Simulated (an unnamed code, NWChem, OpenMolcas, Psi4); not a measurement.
# BSiH3OCl at 13 levels of theory: results, times and hardware

BSiH3OCl (SMILES [SiH3]O[B]Cl) has 7 atoms, and is taken here as neutral and with spin multiplicity 2. A run at the CCSD(T)/cc-pVDZ level (79 basis functions) finished in 31 s in the unnamed code, on 1 thread of an Intel Xeon Platinum 8259CL (Cascade Lake).

Neighbour distances: Si–O 1.67 Å, B–Cl 1.75 Å, B–O 1.32 Å, Si–H 1.48 Å. Single points, computed with the unnamed code. Settings: cc-pVDZ (79 functions); unrestricted. Each run used 1 thread of an Intel Xeon Platinum 8259CL (Cascade Lake).

| Method | Energy (hartree) | Correlation energy (hartree) | Wall time | Notes |
| --- | --- | --- | --- | --- |
| PBE | −851.14706 | – | 8.7 s |  |
| revPBE | −851.43394 | – | 8.7 s |  |
| r²SCAN | −851.50788 | – | 17 s |  |
| HF | −849.80099 | – | 4.2 s |  |
| B3LYP | −851.65444 | – | 11 s |  |
| HSE06 | −851.20580 | – | 14 s |  |
| PBE0 | −851.22515 | – | 12 s |  |
| PBE-QIDH | −850.99353 | – | 14 s | 12 frozen orbitals |
| MP2 | −850.27631 | −0.47532 | 4.2 s | 12 frozen orbitals |
| RPA@PBE | −850.55750 | −0.79636 | 12 s | 12 frozen orbitals |
| CCSD(T) | −850.32970 | −0.52871 | 31 s | 12 frozen orbitals |

No ratio to PBE is drawn for the higher levels, because of different settings or searches for a lower state. MP2 gives 90 % of the correlation energy of CCSD(T).

The geometry is the same as above. Single points, computed with Psi4 1.11. Settings: cc-pVDZ (79 functions); unrestricted.

| Method | Energy (hartree) | Correlation energy (hartree) | Dipole (D) | Hardware | Notes |
| --- | --- | --- | --- | --- | --- |
| PBE | −851.14706 | – | 2.08 | 1 thread, Intel Xeon 6975P-C (Granite Rapids) | also forces |
| r²SCAN | −851.50778 | – | 2.16 | 1 thread, AMD EPYC 7R43 (Zen 3) |  |
| HF | −849.80099 | – | 2.40 | 1 thread, Intel Xeon 6975P-C (Granite Rapids) | also forces |
| B3LYP | −851.65444 | – | 2.14 | 1 thread, AMD EPYC 7R43 (Zen 3) | also forces |
| DSD-PBEP86 | −850.78361 | – | – | 1 thread, Intel Xeon 6975P-C (Granite Rapids) | 12 frozen orbitals; density fitting for correlation |
| MP2 | −850.27631 | −0.47532 | – | 1 thread, Intel Xeon 6975P-C (Granite Rapids) | 12 frozen orbitals |
| MP3 | −850.30658 | −0.50559 | – | 1 thread, Intel Xeon 6975P-C (Granite Rapids) | 12 frozen orbitals |
| CCSD(T) | −850.32970 | −0.52871 | – | 1 thread, Intel Xeon 6975P-C (Granite Rapids) | 12 frozen orbitals |

MP2 gives 90 % of the correlation energy of CCSD(T).

The geometry is the same as above. Single points, computed with OpenMolcas 26.06. Settings: cc-pVDZ (79 functions). Each one ran with 1 thread of an AMD EPYC 9B45 (Zen 5).

| Method | Energy (hartree) | Dipole (D) | Notes |
| --- | --- | --- | --- |
| PBE | −851.14706 | 2.08 | unrestricted; also forces |
| r²SCAN | −851.50787 | 2.16 | unrestricted |
| HF | −849.80099 | 2.40 | unrestricted; also forces |
| B3LYP | −851.65444 | 2.14 | unrestricted; also forces |
| CCSD(T) | −850.32968 | – | 12 frozen orbitals; restricted open-shell |

On like hardware and at like settings, B3LYP took about as long as PBE. No ratio to PBE is drawn for r²SCAN or CCSD(T), since the runs differ in settings.

The geometry is the same as above. Single points with forces, run with NWChem 7.3.0. Settings: cc-pVDZ (79 functions); unrestricted. Hardware for each run: 1 thread of an Intel Xeon Platinum 8488C (Sapphire Rapids).

| Method | Energy (hartree) | Correlation energy (hartree) | Dipole (D) | Notes |
| --- | --- | --- | --- | --- |
| PBE | −851.14706 | – | 2.08 |  |
| HF | −849.80099 | – | 2.40 |  |
| PBE0 | −851.22515 | – | 2.21 |  |
| MP2 | −850.27631 | −0.47532 | – | 12 frozen orbitals |

At the same numerical settings on the same kind of machine, PBE0 took about as long as PBE. No ratio to PBE is drawn for MP2, since the runs differ in settings.

The CCSD(T) (unnamed code) run was launched with `dft run molecule.yaml --threads 1 --pin off --max-ram 3480MiB --events-out events.jsonl --progress --plain --runs-dir runs`.

Times are wall-clock times, each measured once on a shared host, where other jobs can slow it. The times of the unnamed code are those of a development build of December 2026. Unless noted, its times include a search for a lower state from other starts. Results belong to these settings; their convergence is not shown here.
